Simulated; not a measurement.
# What HF and r²SCAN cost for CH5Si2

CH5Si2 (SMILES [SiH]C[SiH2-]) has 8 atoms, and is taken here with a charge of −1 and with spin multiplicity 1. A run at the r²SCAN-D4/def2-SVPD level (108 basis functions) finished in 1.4 s, on 2 threads of an Arm Neoverse V2. Every run below took under ten seconds.

Neighbour distances: Si–C 1.85 to 1.93 Å, Si–H 1.49 to 1.53 Å, C–H 1.10 Å. Single points, computed with an electronic-structure code. Hardware for each run: 2 threads of an Arm Neoverse V2.

| Method | Basis | Energy (hartree) | Wall time | Notes |
| --- | --- | --- | --- | --- |
| r²SCAN-D4 | def2-SVPD (108 functions) | −619.77463 | 1.4 s | no search from other starts |
| HF | STO-3G (28 functions) | −611.25380 | 0.08 s |  |

No cost ratio is given, since the runs differ in settings.

The r²SCAN-D4/def2-SVPD run was launched with `dft run input.yaml --threads 2 --pin off --max-ram 4350MiB --events-out events.jsonl --progress --plain --runs-dir runs`.

Times are wall-clock times, each measured once on a host shared with other jobs, which makes it rough. The program was a development build of December 2026, and later builds may differ in speed. Unless noted, its times include a search for a lower state from other starts. The results hold for the settings shown, and need not be converged.
